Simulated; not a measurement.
# CH2BO at 6 levels of theory: results, times and hardware

CH2BO has 5 atoms, and is taken here with a charge of +1 and with spin multiplicity 1. A run at the CCSD(T)/def2-TZVPP level (121 basis functions) needed 5.0 s, on 2 threads of an Arm Neoverse V2. Every run below took under ten seconds.

Neighbour distances: C–O 1.25 Å, B–O 1.43 Å, C–H 1.09 Å. Single points, run with an electronic-structure code. Settings: def2-TZVPP (121 functions). Each one ran with 2 threads of an Arm Neoverse V2.

| Method | Energy (hartree) | Correlation energy (hartree) | HOMO–LUMO gap (eV) | Wall time | Notes |
| --- | --- | --- | --- | --- | --- |
| PBE-D4 | −138.81866 | – | – | 0.90 s |  |
| r²SCAN-D4 | −138.90648 | – | – | 1.6 s |  |
| B3LYP-D4 | −138.99961 | – | – | 0.90 s |  |
| PBE0-D4 | −138.82179 | – | 3.27 | 0.80 s |  |
| ωB97M-V | −138.94697 | – | – | 2.8 s |  |
| CCSD(T) | −138.71556 | −0.47583 | – | 5.0 s | 3 frozen orbitals |

On like hardware and at like settings, ωB97M-V took about 1.7 times as long as r²SCAN-D4, and CCSD(T) about 3.0 times. No ratio to r²SCAN-D4 is drawn for B3LYP-D4 or PBE0-D4, because of a very short run.

The CCSD(T) run was launched with `dft run in.yaml --threads 2 --pin off --events-out ev --progress --plain --max-ram 4352MiB`.

Times are wall-clock times, each measured once on a host shared with other jobs, which makes it rough. The times of the program are those of a development build of December 2026. Unless noted, its times include a search for a lower state from other starts. The results hold for the settings shown, and need not be converged.
